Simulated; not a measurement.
# Ge2SiH3Cl at 2 levels of theory: results, times and hardware

Ge2SiH3Cl (SMILES [SiH][Ge]([Cl])=[GeH2]) has 7 atoms, and is taken here as neutral and with spin multiplicity 1. A run at the r²SCAN-D4/def2-SVP level (115 basis functions) needed 1.7 s, on 2 threads of an Intel Xeon 6975P-C (Granite Rapids). Every run below took under ten seconds.

Neighbour distances include: Ge–Ge 2.51 Å, Ge–Cl 2.27 Å, Ge–Si 2.42 Å, Ge–H 1.64 to 1.73 Å. Single points, computed with an electronic-structure code. Each run used 2 threads of an Intel Xeon 6975P-C (Granite Rapids).
- r²SCAN-D4 (def2-SVP, 115 functions; no search from other starts): 1.7 s; energy −4904.63755 hartree, HOMO–LUMO gap 2.25 eV
- HF (STO-3G, 57 functions): 0.40 s; energy −4845.32556 hartree

No ratio is drawn from the two times, since the runs differ in settings.

The r²SCAN-D4/def2-SVP run was launched with `dft run input.yaml --threads 2 --pin off --max-ram 4350MiB --events-out events.jsonl --progress --plain --runs-dir runs`.

Each time is the wall time of a single run on a shared host, where other jobs can slow it. The times of the program are those of a development build of December 2026. Unless noted, its times include a search for a lower state from other starts. Results belong to these settings; their convergence is not shown here.
